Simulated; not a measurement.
# HfTiO4 at 3 levels of theory: results, times and hardware

The system is a periodic cell of composition HfTiO4. A relaxation of cell and atoms at the r²SCAN level (24 atoms, 6×4×4 k mesh) took 13 min, on 8 threads of an Arm Neoverse V2.

Starting cell: 24 atoms, space group P1, edges of 4.771, 5.685 and 10.175 Å, angles of 90.1°, 90.9° and 90.1°, 11.50 Å³ per atom. Relaxations of cell and atoms, computed with an electronic-structure code. Settings: a 6×4×4 k mesh; no spin polarisation.
- PBE (plane waves to 420 eV with PAW (an earlier set)): 3.2 min on 8 threads of an Intel Xeon 6975P-C (Granite Rapids); relaxed volume 11.50 Å³/atom, gap 2.96 eV
- PBEsol (plane waves to 420 eV with PAW (an earlier set)): 5.2 min on 8 threads of an Intel Xeon 6975P-C (Granite Rapids); relaxed volume 11.09 Å³/atom, gap 3.01 eV
- r²SCAN (plane waves to 500 eV with PAW (an earlier set)): 13 min on 8 threads of an Arm Neoverse V2; relaxed volume 11.20 Å³/atom, gap 3.40 eV

No ratio to PBE is drawn for r²SCAN, since the runs differ in hardware and settings.

The r²SCAN run was launched with `dft run input.yaml --threads 8 --pin off --max-ram 22528MiB --backend cpu --events-out ev --progress --plain --runs-dir out`.

Each time is the wall time of a single run on a shared host, where other jobs can slow it. The program was a development build of December 2026, and later builds may differ in speed. Gaps are read on the k mesh, which can miss the band edges. The results hold for the settings shown, and need not be converged.
